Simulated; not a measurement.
# How long does r²SCAN take for C4H7ClO?

C4H7ClO (SMILES CC=C(Cl)OC) has 13 atoms, and is taken here as neutral and with spin multiplicity 1. A run at the r²SCAN-D4/def2-SVP level (123 basis functions) finished in 2.1 s, on 2 threads of an Intel Xeon at 2.7 GHz.

Neighbour distances: C–Cl 1.75 Å, C–O 1.35 to 1.41 Å, C–C 1.33 to 1.49 Å, C–H 1.08 to 1.09 Å. Single points, run with an electronic-structure code. Each run used 2 threads of an Intel Xeon at 2.7 GHz.
- r²SCAN-D4 (def2-SVP, 123 functions; no search from other starts): 2.1 s; energy −691.54744 hartree
- HF (STO-3G, 41 functions): 0.31 s; energy −682.08010 hartree

No ratio is drawn from the two times, since the runs differ in settings.

The r²SCAN-D4/def2-SVP run was launched with `dft run input.yaml --threads 2 --pin off --max-ram 4350MiB --events-out events.jsonl --progress --plain --runs-dir runs`.

Each time is the wall time of a single run on a host shared with other jobs, which makes it rough. The program was a development build of December 2026, and later builds may differ in speed. Unless noted, its times include a search for a lower state from other starts. Results belong to these settings; their convergence is not shown here.
